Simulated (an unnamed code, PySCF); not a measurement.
# C4H12Si: results and run times by method

C4H12Si has 17 atoms, and is taken here with a charge of +1 and with spin multiplicity 2. A run at the ωB97X-D3(BJ)/ma-def2-TZVP level (253 basis functions) finished in 77 s in PySCF, on 1 thread of an Arm Neoverse V1.

Neighbour distances: Si–C 1.89 Å, C–C 1.53 Å, Si–H 1.50 Å, C–H 1.10 Å. Single point, computed with PySCF 2.14.0 (with in-house routines). Settings: ma-def2-TZVP (253 functions); unrestricted; density fitting. ωB97X-D3(BJ) took 77 s on 1 thread of an Arm Neoverse V1. Result: energy −448.97353 hartree.

Another geometry was used too. Neighbour distances: Si–C 1.88 Å, C–C 1.53 Å, Si–H 1.49 Å, C–H 1.09 to 1.10 Å. Single point, computed with the unnamed code. Settings: aug-pcseg-2 (510 functions); unrestricted; BLYP-D3(BJ). Result: energy −448.79739 hartree.

Each time is the wall time of a single run on a host shared with other jobs, which makes it rough. The results hold for the settings shown, and need not be converged.
